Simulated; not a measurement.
# C5H5NS at 3 levels of theory: results, times and hardware

C5H5NS (SMILES C=Cc1nccs1) has 12 atoms, and is taken here as neutral and with spin multiplicity 1. A run at the CCSD(T)/def2-SVP level (127 basis functions) took 30 s, on 2 threads of an Arm Neoverse V2. Every run below took under a minute.

Neighbour distances: C–S 1.73 to 1.77 Å, C–N 1.31 to 1.37 Å, C–C 1.34 to 1.46 Å, C–H 1.09 Å. Single points, run with an electronic-structure code. Each one ran with 2 threads of an Arm Neoverse V2.

| Method | Basis | Energy (hartree) | Correlation energy (hartree) | Wall time | Notes |
| --- | --- | --- | --- | --- | --- |
| MP2 | def2-TZVPP (298 functions) | −645.46154 | −1.16557 | 16 s | 11 frozen orbitals |
| CCSD(T) | def2-SVP (127 functions) | −644.91446 | −1.03525 | 30 s | 11 frozen orbitals |

No ratio is drawn from the two times, since the runs differ in settings.

Another geometry was used too. Neighbour distances: C–S 1.72 to 1.77 Å, C–N 1.29 to 1.35 Å, C–C 1.33 to 1.44 Å, C–H 1.07 to 1.08 Å. Single point, run with an electronic-structure code. Settings: def2-SVP (127 functions); no search from other starts. r²SCAN-D4 took 3.3 s on 2 threads of an Arm Neoverse V2. Result: energy −645.97983 hartree, HOMO–LUMO gap 3.60 eV.

The CCSD(T)/def2-SVP run was launched with `dft run input.yaml --threads 2 --pin off --max-ram 5220MiB --events-out events.jsonl --progress --plain --runs-dir runs`.

Times are wall-clock times, each measured once on a shared host, where other jobs can slow it. The times of the program are those of a development build of December 2026. Unless noted, its times include a search for a lower state from other starts. The results hold for the settings shown, and need not be converged.
